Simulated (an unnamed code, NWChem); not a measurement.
# How long does CCSD(T) take for C2H7Bi?

C2H7Bi has 10 atoms, and is taken here as neutral and with spin multiplicity 1. A run at the CCSD(T)/def2-TZVPP level (210 basis functions) finished in 82 s in the unnamed code, on 4 threads of an Arm Neoverse V1, building on an earlier run.

Neighbour distances: C–Bi 2.31 Å, C–C 1.52 Å, Bi–H 1.80 Å, C–H 1.10 Å. Single points, run with the unnamed code. Settings: no search from other starts; core potential. Each run used 4 threads of an Arm Neoverse V1.

| Method | Basis | Energy (hartree) | Correlation energy (hartree) | HOMO–LUMO gap (eV) | Dipole (D) | Wall time | Notes |
| --- | --- | --- | --- | --- | --- | --- | --- |
| PBE-D4 | def2-TZVP (154 functions) | −294.97398 | – | 4.92 | – | 1.1 s | started from an earlier run |
| r²SCAN | def2-TZVP (154 functions) | −295.10571 | – | – | 1.07 | 2.8 s | also forces |
| HSE06-D4 | def2-TZVP (154 functions) | −294.95626 | – | 5.89 | – | 1.6 s | started from an earlier run |
| PBE0-D4 | def2-TZVP (154 functions) | −294.96313 | – | 6.64 | – | 1.4 s | started from an earlier run |
| ωB97M-V | def2-TZVP (154 functions) | −294.92415 | – | 10.22 | – | 5.0 s | started from an earlier run |
| PBE-QIDH | def2-TZVP (154 functions) | −294.71385 | – | – | – | 2.4 s | 6 frozen orbitals; started from an earlier run |
| MP2 | def2-TZVP (154 functions) | −294.14742 | −0.79036 | – | – | 1.3 s | 6 frozen orbitals; started from an earlier run |
| RPA@PBE | def2-TZVP (154 functions) | −294.49738 | −1.17996 | – | – | 2.7 s | 6 frozen orbitals; started from an earlier run |
| CCSD(T) | def2-TZVPP (210 functions) | −294.20559 | −0.84651 | – | – | 82 s | 6 frozen orbitals; started from an earlier run |

No ratio to PBE-D4/def2-TZVP is drawn for the higher levels, because of different settings or a start from an earlier run.

Another geometry was used too. Neighbour distances: C–Bi 2.29 Å, C–C 1.52 Å, Bi–H 1.78 Å, C–H 1.08 to 1.09 Å. Single points, computed with NWChem 7.3.0. Settings: core potential.

| Method | Basis | Energy (hartree) | Correlation energy (hartree) | HOMO–LUMO gap (eV) | Dipole (D) | Notes |
| --- | --- | --- | --- | --- | --- | --- |
| PBE | def2-TZVP (154 functions) | −294.96471 | – | 5.03 | 1.01 | also forces |
| r²SCAN | def2-SVP (89 functions) | −295.00453 | – | 5.69 | 0.94 | also forces |
| HF | def2-SVP (89 functions) | −293.26140 | – | 12.06 | 1.03 | also forces |
| PBE0 | def2-SVP (89 functions) | −294.85980 | – | 6.98 | 0.92 | also forces |
| CCSD(T) | def2-SVP (89 functions) | −293.74861 | −0.48721 | – | – | 6 frozen orbitals |

No ratio to PBE/def2-TZVP is drawn for r²SCAN/def2-SVP, PBE0/def2-SVP or CCSD(T)/def2-SVP, since the runs differ in hardware and settings.

The CCSD(T)/def2-TZVPP run was launched with `dft run in.yaml --threads 4 --pin off --events-out ev --progress --plain --max-ram 3916MiB`.

Times are wall-clock times, each measured once on a shared host, where other jobs can slow it. The unnamed code was a development build of December 2026, and later builds may differ in speed. The results hold for the settings shown, and need not be converged.
